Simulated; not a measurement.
How long does CCSD(T) take for CH4OS2W?

CH4OS2W (SMILES [CH3][W]([OH])(=[S])=[S]) has 9 atoms, and is taken here as neutral and with spin multiplicity 1. A run at the CCSD(T)/def2-TZVPP level (258 basis functions) needed 4.8 min, on 4 threads of an Arm Neoverse V2. Every run below took under five minutes.

Neighbour distances include: W–S 2.12 Å, W–O 1.87 Å, W–C 2.10 Å, O–H 0.96 Å. Single points, computed with an electronic-structure code. Settings: core potential. Each run used 4 threads of an Arm Neoverse V2.

Method        Basis                       Energy (hartree)  Correlation energy (hartree)  HOMO–LUMO gap (eV)  Dipole (D)  Wall time  Notes
LDA           def2-TZVPP (258 functions)  −975.71731        –                             2.78                –           2.2 s
BLYP-D4       def2-TZVPP (258 functions)  −979.44419        –                             2.79                –           3.0 s
B97M-V        def2-TZVPP (258 functions)  −979.23779        –                             3.26                –           12 s
r²SCAN-D4     def2-TZVPP (258 functions)  −979.39494        –                             3.14                3.18        7.5 s      also forces
CAM-B3LYP-D4  def2-TZVPP (258 functions)  −979.37436        –                             6.90                –           5.0 s
HSE06-D4      def2-TZVPP (258 functions)  −979.02547        –                             3.89                –           4.6 s
PBE0-D4       def2-TZVPP (258 functions)  −979.04629        –                             4.66                –           4.5 s
PBE-QIDH      def2-TZVPP (258 functions)  −978.75580        –                             –                   –           7.5 s      12 frozen orbitals
MP2           def2-QZVPP (455 functions)  −978.14215        −1.40880                      –                   –           22 s       12 frozen orbitals
RPA@PBE       def2-TZVPP (258 functions)  −978.53532        −1.91101                      –                   –           8.0 s      12 frozen orbitals
CCSD(T)       def2-TZVPP (258 functions)  −978.04277        −1.33821                      –                   –           4.8 min    12 frozen orbitals

At the same numerical settings on the same kind of machine, PBE-QIDH/def2-TZVPP took about 3.4 times as long as LDA/def2-TZVPP, RPA@PBE/def2-TZVPP about 3.7 times and CCSD(T)/def2-TZVPP about 130 times. No ratio to LDA/def2-TZVPP is drawn for r²SCAN-D4/def2-TZVPP or MP2/def2-QZVPP, since the runs differ in settings.

The CCSD(T)/def2-TZVPP run was launched with:
    dft run in.yaml --threads 4 --pin off --events-out ev --progress --plain --max-ram 10444MiB

Times are wall-clock times, each measured once on a shared host, where other jobs can slow it. The times of the program are those of a development build of December 2026. Unless noted, its times include a search for a lower state from other starts. Results belong to these settings; their convergence is not shown here.
